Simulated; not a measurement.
# BeZn3Te at 2 levels of theory: results, times and hardware

The system is a crystal of composition BeZn3Te. A run at the r²SCAN level (10 atoms, 8×8×4 k mesh) finished in 21 s, on 1 thread of an AMD EPYC 9R45 (Zen 5). Every run below took under a minute.

Cell: 10 atoms, space group P4/nmm, edges of 3.953, 3.953 and 11.700 Å, angles of 90°, 18.28 Å³ per atom. Single points with forces and stress, run with an electronic-structure code. Settings: no spin polarisation. Hardware for each run: 1 thread of an AMD EPYC 9R45 (Zen 5).
- PBE (plane waves to 420 eV with PAW; 6×6×2 mesh): 4.8 s; no gap, pressure −0.1 GPa, largest force 0.164 eV/Å
- r²SCAN (plane waves to 500 eV with PAW; 8×8×4 mesh): 21 s; no gap, pressure −1.9 GPa, largest force 0.127 eV/Å

No ratio is drawn from the two times, since the runs differ in settings.

The r²SCAN run was launched with `dft run input.yaml --threads 1 --pin off --max-ram 2560MiB --backend cpu --events-out ev --progress --plain --runs-dir out`.

Each time is the wall time of a single run on a host shared with other jobs, which makes it rough. The program was a development build of December 2026, and later builds may differ in speed. The results hold for the settings shown, and need not be converged.
